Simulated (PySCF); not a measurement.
# RaBr2: results and run times by method

RaBr2 has 3 atoms, and is taken here as neutral and with spin multiplicity 1. A run at the CAM-B3LYP level (104 basis functions) took 6.4 s in PySCF, on 2 threads of an Arm Neoverse V1, building on an earlier run.

Neighbour distances: Ra–Br 3.00 Å. Single points with forces, run with PySCF 2.14.0. Settings: Ra CRENBL with ECP78, Br def2-SVP (104 functions); density fitting; started from an earlier run. Each one ran with 2 threads of an Arm Neoverse V1.
- revPBE: 4.2 s; energy −5171.53633 hartree, HOMO–LUMO gap 2.97 eV, dipole 7.03 D
- CAM-B3LYP: 6.4 s; energy −5172.16883 hartree, HOMO–LUMO gap 6.46 eV, dipole 7.48 D

No cost ratio is given, because of a start from an earlier run.

The CAM-B3LYP run was launched with `OMP_NUM_THREADS=2 python run.py`.

Times are wall-clock times, each measured once on a shared host, where other jobs can slow it. Results belong to these settings; their convergence is not shown here.
